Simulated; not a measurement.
# What LDA and CCSD(T) cost for C2H6FN

C2H6FN (SMILES CC(N)F) has 10 atoms, and is taken here as neutral and with spin multiplicity 1. A run at the CCSD(T)/def2-TZVPP level (208 basis functions) needed 1.7 min, on 2 threads of an Arm Neoverse V2. Every run below took under five minutes.

Neighbour distances include: C–F 1.42 Å, C–N 1.41 Å, C–C 1.51 Å, N–H 1.01 Å. Single points, computed with an electronic-structure code. Each run used 2 threads of an Arm Neoverse V2.

| Method | Basis | Energy (hartree) | Correlation energy (hartree) | HOMO–LUMO gap (eV) | Dipole (D) | Wall time | Notes |
| --- | --- | --- | --- | --- | --- | --- | --- |
| LDA | def2-TZVPP (208 functions) | −232.68906 | – | 6.68 | – | 1.2 s |  |
| BLYP-D4 | def2-TZVPP (208 functions) | −234.46515 | – | 6.47 | – | 2.1 s |  |
| B97M-V | def2-TZVPP (208 functions) | −234.48062 | – | 7.33 | – | 11 s |  |
| r²SCAN-D4 | def2-TZVPP (208 functions) | −234.40527 | – | 7.81 | 1.05 | 5.5 s | also forces |
| HSE06-D4 | def2-TZVPP (208 functions) | −234.26201 | – | 8.25 | – | 3.4 s |  |
| PBE0-D4 | def2-TZVPP (208 functions) | −234.27423 | – | 9.02 | – | 3.1 s |  |
| ωB97X-V | def2-TZVPP (208 functions) | −234.45316 | – | 13.41 | – | 8.5 s |  |
| PBE-QIDH | def2-TZVPP (208 functions) | −234.24035 | – | – | – | 5.5 s | 4 frozen orbitals |
| MP2 | def2-QZVPP (408 functions) | −234.11016 | −0.87652 | – | – | 24 s | 4 frozen orbitals |
| RPA@PBE | def2-TZVPP (208 functions) | −234.48129 | −1.30184 | – | – | 6.0 s | 4 frozen orbitals |
| CCSD(T) | def2-TZVPP (208 functions) | −234.09632 | −0.87352 | – | – | 1.7 min | 4 frozen orbitals |

On like hardware and at like settings, PBE-QIDH/def2-TZVPP took about 4.4 times as long as LDA/def2-TZVPP, RPA@PBE/def2-TZVPP about 4.8 times and CCSD(T)/def2-TZVPP about 83 times. No ratio to LDA/def2-TZVPP is drawn for r²SCAN-D4/def2-TZVPP or MP2/def2-QZVPP, since the runs differ in settings.

The CCSD(T)/def2-TZVPP run was launched with `dft run in.yaml --threads 2 --pin off --events-out ev --progress --plain --max-ram 4352MiB`.

Each time is the wall time of a single run on a host shared with other jobs, which makes it rough. The times of the program are those of a development build of December 2026. Unless noted, its times include a search for a lower state from other starts. The results hold for the settings shown, and need not be converged.
